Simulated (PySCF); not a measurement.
# What PW91 and PBE0 cost for C6H11OP

C6H11OP (SMILES C=CCP(C)(=O)C=C) has 19 atoms, and is taken here as neutral and with spin multiplicity 1. An NMR calculation at the PBE0/pcSseg-1 level (198 basis functions) finished in 50 s in PySCF, on 1 thread of an Arm Neoverse N1. Every run below took under a minute.

Neighbour distances: P–O 1.47 Å, C–P 1.82 to 1.85 Å, C–C 1.32 to 1.49 Å, C–H 1.08 to 1.09 Å. NMR calculations, run with PySCF 2.14.0 (with in-house routines). Settings: density fitting. Each run used 1 thread of an Arm Neoverse N1.

| Method | Basis | Mean C shielding (ppm) | Mean H shielding (ppm) | HOMO–LUMO gap (eV) | Wall time | Notes |
| --- | --- | --- | --- | --- | --- | --- |
| PW91 | 6-31++G** (214 functions) | 101.0 | 27.39 | 4.59 | 45 s | continuum solvent, acetonitrile |
| PBE0 | pcSseg-1 (198 functions) | 84.6 | 27.55 | 6.67 | 50 s | also field gradients |

No ratio is drawn from the two times, since the runs differ in settings.

Times are wall-clock times, each measured once on a host shared with other jobs, which makes it rough. Results belong to these settings; their convergence is not shown here.
